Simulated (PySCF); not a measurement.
# What B97-D and PBE0 cost for C8H9N

C8H9N (SMILES C=Cc1ccccc1N) has 18 atoms, and is taken here as neutral and with spin multiplicity 1. An NMR calculation at the PBE0/pcSseg-1 level (198 basis functions) finished in 27 s in PySCF, on 1 thread of an AMD EPYC 7B13 (Zen 3). Every run below took under a minute.

Neighbour distances: C–N 1.38 Å, C–C 1.33 to 1.46 Å, N–H 1.01 Å, C–H 1.08 Å. NMR calculations, computed with PySCF 2.14.0 (with in-house routines). Settings: pcSseg-1 (198 functions); density fitting. Each one ran with 1 thread of an AMD EPYC 7B13 (Zen 3).
- B97-D: 47 s; mean C shielding 57.2 ppm, mean H shielding 26.01 ppm, HOMO–LUMO gap 3.29 eV
- PBE0: 27 s; mean C shielding 56.1 ppm, mean H shielding 25.69 ppm, HOMO–LUMO gap 5.07 eV

On like hardware and at like settings, PBE0 took about 0.58 times as long as B97-D. A ratio under one can come from fewer iterations or a quieter host.

Each time is the wall time of a single run on a host shared with other jobs, which makes it rough. Results belong to these settings; their convergence is not shown here.
